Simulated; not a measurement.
# The cost of calculations on Si11NO24

The system is a supercell of composition Si11NO24. A run at the HSE06 level (36 atoms, 1×1×1 shifted k mesh) took 39 s, on 8 threads of an Intel Xeon 6975P-C (Granite Rapids), building on an earlier run. Every run below took under a minute.

Cell: 36 atoms, edges of 7.454, 7.454 and 10.042 Å, angles of 70.3°, 70.3° and 71.4°, 13.36 Å³ per atom. Single points with forces, computed with an electronic-structure code. Settings: a 1×1×1 shifted k mesh; spin-polarised; total moment held. Hardware for each run: 8 threads of an Intel Xeon 6975P-C (Granite Rapids).
- LDA (plane waves to 420 eV with PAW (an earlier set)): 4.6 s; gap 0.91 eV, largest force 0.812 eV/Å, net moment 1.00 μB
- PBE (plane waves to 550 eV with PAW (an earlier set)): 5.4 s; gap 1.11 eV, largest force 0.016 eV/Å, net moment 1.00 μB
- r²SCAN (plane waves to 500 eV with PAW (an earlier set)): 9.8 s; gap 1.75 eV, largest force 0.416 eV/Å, net moment 1.00 μB
- HSE06 (plane waves to 420 eV with PAW (an earlier set); started from an earlier run; also populations, field gradients and analysis of states): 39 s; gap 3.06 eV, largest force 0.748 eV/Å, net moment 1.00 μB

No ratio to PBE is drawn for r²SCAN or HSE06, since the runs differ in settings. From LDA to HSE06 the gap goes from 0.91 to 3.06 eV.

The HSE06 run was launched with `dft run input.yaml --threads 8 --pin off --max-ram 18841MiB --backend cpu --events-out ev --progress --plain --runs-dir out`.

Times are wall-clock times, each measured once on a host shared with other jobs, which makes it rough. The times of the program are those of a development build of December 2026. With spin, its times can include a search for a lower state. Gaps lie between the cell's highest filled and lowest empty level on the k mesh. The 1×1×1 mesh is coarse, and a denser one would cost more. Results belong to these settings; their convergence is not shown here.
